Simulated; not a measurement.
# The cost of calculations on BaAl2Te4

The system is a crystal of composition BaAl2Te4. A run at the HSE06 level (7 atoms, 4×4×4 k mesh) finished in 4.3 min, on 4 threads of an Intel Xeon Platinum 8488C (Sapphire Rapids). Every run below took under five minutes.

Cell: 7 atoms, space group I422, edges of 6.989 Å, angles of 103.4°, 103.4° and 122.5°, 36.07 Å³ per atom. Single points with forces and stress, computed with an electronic-structure code. Settings: no spin polarisation.
- PBE (plane waves to 420 eV with PAW; 6×6×6 mesh; also bands on a path and fields on a grid): 17 s on 4 threads of an Intel Xeon Platinum 8488C (Sapphire Rapids); gap 1.63 eV, pressure 0.6 GPa, largest force 0.197 eV/Å
- r²SCAN (plane waves to 500 eV with PAW; 4×4×4 mesh): 15 s on 2 threads of an Intel Xeon Platinum 8259CL (Cascade Lake); gap 2.01 eV, pressure 0.0 GPa, largest force 0.006 eV/Å
- HSE06 (plane waves to 420 eV with PAW; 4×4×4 mesh; also bands on a path and fields on a grid): 4.3 min on 4 threads of an Intel Xeon Platinum 8488C (Sapphire Rapids); gap 2.31 eV, pressure −0.3 GPa, largest force 0.059 eV/Å
- PBE0 (plane waves to 420 eV with PAW; 4×4×4 mesh; also bands on a path): 4.3 min on 4 threads of an Intel Xeon Platinum 8488C (Sapphire Rapids); gap 2.96 eV, pressure −0.4 GPa, largest force 0.067 eV/Å

No ratio to PBE is drawn for r²SCAN, HSE06 or PBE0, since the runs differ in hardware or settings.

Starting cell: 7 atoms, space group I422, edges of 7.007 Å, angles of 103.4°, 103.4° and 122.5°, 36.35 Å³ per atom. Relaxation of cell and atoms, computed with an electronic-structure code. Further output: fields on a grid. Settings: plane waves to 500 eV with PAW; a 4×4×4 k mesh; no spin polarisation. r²SCAN took 28 s on 4 threads of an Intel Xeon Platinum 8488C (Sapphire Rapids). Result: relaxed volume 36.07 Å³/atom, gap 2.01 eV.

The HSE06 run was launched with `dft run input.yaml --threads 4 --pin off --max-ram 5529MiB --backend cpu --events-out ev --progress --plain --runs-dir out`.

Each time is the wall time of a single run on a shared host, where other jobs can slow it. The program was a development build of December 2026, and later builds may differ in speed. Gaps are read on the k mesh, which can miss the band edges. The results hold for the settings shown, and need not be converged.
